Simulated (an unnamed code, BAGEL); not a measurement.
# C2H3F2N at 2 levels of theory: results, times and hardware

C2H3F2N has 8 atoms, and is taken here with a charge of +1 and with spin multiplicity 2. A run at the B97M-V/def2-TZVP level (173 basis functions) finished in 52 s in the unnamed code, on 2 threads of an AMD EPYC 9B14.

Neighbour distances: C–F 1.34 to 1.38 Å, C–N 1.24 to 1.41 Å, C–H 1.09 Å. Single point, run with the unnamed code. Settings: def2-TZVP (173 functions); unrestricted. B97M-V took 52 s on 2 threads of an AMD EPYC 9B14. Result: energy −332.07804 hartree.

The geometry is the same as above. Single point, computed with BAGEL 1.2.2. Settings: 6-31G* (76 functions); restricted open-shell; density fitting with qzvpp-jkfit. HF took 2.8 s on 1 thread of an Arm Neoverse V2. Result: energy −330.38039 hartree.

The B97M-V/def2-TZVP run was launched with `dft run in.yaml --threads 2 --pin off --events-out ev --progress --plain --max-ram 4352MiB`.

Each time is the wall time of a single run on a shared host, where other jobs can slow it. The times of the unnamed code are those of a development build of December 2026. Unless noted, its times include a search for a lower state from other starts. The results hold for the settings shown, and need not be converged.
